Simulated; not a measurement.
# Ge3As4: results and run times by method

The system is a crystal of composition Ge3As4. A run at the HSE06 level (7 atoms, 4×4×4 k mesh) took 1.8 min, on 4 threads of an Arm Neoverse V2. Every run below took under five minutes.

Cell: 7 atoms, space group P-43m, edges of 5.467 Å, angles of 90°, 23.34 Å³ per atom. Single points with forces and stress, computed with an electronic-structure code. Settings: no spin polarisation.
- PBE (plane waves to 420 eV with PAW; 6×6×6 mesh; also bands on a path): 11 s on 4 threads of an Arm Neoverse V2; gap 0.20 eV, pressure 2.3 GPa, largest force 0.373 eV/Å
- r²SCAN (plane waves to 500 eV with PAW; 4×4×4 mesh): 7.7 s on 2 threads of an Arm Neoverse V2; gap 0.45 eV, pressure 0.0 GPa, largest force 0.004 eV/Å
- HSE06 (plane waves to 420 eV with PAW; 4×4×4 mesh; also bands on a path): 1.8 min on 4 threads of an Arm Neoverse V2; gap 0.71 eV, pressure −0.3 GPa, largest force 0.027 eV/Å
- PBE0 (plane waves to 420 eV with PAW; 4×4×4 mesh; also bands on a path and fields on a grid): 1.9 min on 4 threads of an Arm Neoverse V2; gap 1.33 eV, pressure −0.5 GPa, largest force 0.016 eV/Å

No ratio to PBE is drawn for r²SCAN, HSE06 or PBE0, since the runs differ in hardware or settings.

Starting cell: 7 atoms, space group P-43m, edges of 5.415 Å, angles of 90°, 22.68 Å³ per atom. Relaxation of cell and atoms, computed with an electronic-structure code. Settings: plane waves to 500 eV with PAW; a 4×4×4 k mesh; no spin polarisation. r²SCAN+rVV10 took 14 s on 4 threads of an AMD EPYC 9R45 (Zen 5). Result: relaxed volume 22.97 Å³/atom, gap 0.37 eV.

The HSE06 run was launched with `dft run input.yaml --threads 4 --pin off --max-ram 5529MiB --backend cpu --events-out ev --progress --plain --runs-dir out`.

Times are wall-clock times, each measured once on a host shared with other jobs, which makes it rough. The times of the program are those of a development build of December 2026. Gaps are read on the k mesh, which can miss the band edges. Results belong to these settings; their convergence is not shown here.
